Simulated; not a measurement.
# The cost of calculations on C4H3BrClF

C4H3BrClF (SMILES FC1(Br)CC1=CCl) has 10 atoms, and is taken here as neutral and with spin multiplicity 1. A run at the r²SCAN-D4/def2-SVP level (135 basis functions) took 2.0 s, on 4 threads of an Arm Neoverse V1. Every run below took under ten seconds.

Neighbour distances include: C–Br 1.94 Å, C–Cl 1.72 Å, C–F 1.35 Å, C–C 1.31 to 1.51 Å. Single points, computed with an electronic-structure code. Hardware for each run: 4 threads of an Arm Neoverse V1.

| Method | Basis | Energy (hartree) | Wall time | Notes |
| --- | --- | --- | --- | --- |
| r²SCAN-D4 | def2-SVP (135 functions) | −3287.53108 | 2.0 s | no search from other starts |
| HF | STO-3G (55 functions) | −3248.55377 | 0.22 s |  |

No ratio is drawn from the two times, since the runs differ in settings.

The r²SCAN-D4/def2-SVP run was launched with `dft run input.yaml --threads 4 --pin off --max-ram 7830MiB --events-out events.jsonl --progress --plain --runs-dir runs`.

Times are wall-clock times, each measured once on a shared host, where other jobs can slow it. The times of the program are those of a development build of December 2026. Unless noted, its times include a search for a lower state from other starts. Results belong to these settings; their convergence is not shown here.
